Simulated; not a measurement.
Timings for C6H6OS: r²SCAN, CCSD(T) and more

C6H6OS (SMILES Cc1cc(C=O)cs1) has 14 atoms, and is taken here as neutral and with spin multiplicity 1. A run at the CCSD(T)/def2-SVP level (146 basis functions) finished in 40 s, on 2 threads of an Intel Xeon Platinum 8488C (Sapphire Rapids).

Neighbour distances: C–S 1.72 to 1.76 Å, C–O 1.21 Å, C–C 1.37 to 1.50 Å, C–H 1.09 to 1.12 Å. Single points, run with an electronic-structure code. Each one ran with 2 threads of an Intel Xeon Platinum 8488C (Sapphire Rapids).

Method   Basis                       Energy (hartree)  Correlation energy (hartree)  Wall time  Notes
MP2      def2-TZVPP (343 functions)  −704.56545        −1.36152                      16 s       12 frozen orbitals
CCSD(T)  def2-SVP (146 functions)    −703.91813        −1.19949                      40 s       12 frozen orbitals

No cost ratio is given, since the runs differ in settings.

Another geometry was used too. Neighbour distances: C–S 1.71 to 1.75 Å, C–O 1.21 Å, C–C 1.35 to 1.49 Å, C–H 1.07 to 1.11 Å. Single point, computed with an electronic-structure code. Settings: def2-SVP (146 functions); no search from other starts. r²SCAN-D4 took 2.5 s on 2 threads of an Intel Xeon Platinum 8488C (Sapphire Rapids). Result: energy −705.10459 hartree, HOMO–LUMO gap 3.68 eV.

The CCSD(T)/def2-SVP run was launched with:
    dft run input.yaml --threads 2 --pin off --max-ram 5220MiB --events-out events.jsonl --progress --plain --runs-dir runs

Times are wall-clock times, each measured once on a shared host, where other jobs can slow it. The program was a development build of December 2026, and later builds may differ in speed. Unless noted, its times include a search for a lower state from other starts. The results hold for the settings shown, and need not be converged.
